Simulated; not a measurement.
How long does B2PLYP take for C6H18Ga2S2?

C6H18Ga2S2 has 28 atoms, and is taken here as neutral and with spin multiplicity 3, which need not be its ground state. A run at the B2PLYP/cc-pVDZ level (264 basis functions) finished in 6.1 min, on 4 threads of an Arm Neoverse V1. Every run below took under ten minutes.

Neighbour distances: Ga–S 2.43 Å, Ga–C 1.98 Å, C–S 1.84 Å, C–H 1.11 Å. Single points, computed with an electronic-structure code. Settings: unrestricted. Hardware for each run: 4 threads of an Arm Neoverse V1.

Method     Basis                     Energy (hartree)  Wall time  Notes
PBE-D4     def2-SVP (274 functions)  −4883.34032       47 s       no search from other starts; started from an earlier run
r²SCAN-D4  def2-SVP (274 functions)  −4884.37305       1.7 min    no search from other starts; started from an earlier run
PBE0-D4    def2-SVP (274 functions)  −4883.52215       95 s       no search from other starts
B2PLYP     cc-pVDZ (264 functions)   −4884.00649       6.1 min    34 frozen orbitals; also forces

No ratio to PBE-D4/def2-SVP is drawn for r²SCAN-D4/def2-SVP, PBE0-D4/def2-SVP or B2PLYP/cc-pVDZ, because of different settings or a start from an earlier run.

The B2PLYP/cc-pVDZ run was launched with:
    dft run in.yaml --threads 4 --pin off --events-out ev --progress --plain --max-ram 6963MiB

Each time is the wall time of a single run on a shared host, where other jobs can slow it. The program was a development build of December 2026, and later builds may differ in speed. Unless noted, its times include a search for a lower state from other starts. Results belong to these settings; their convergence is not shown here.
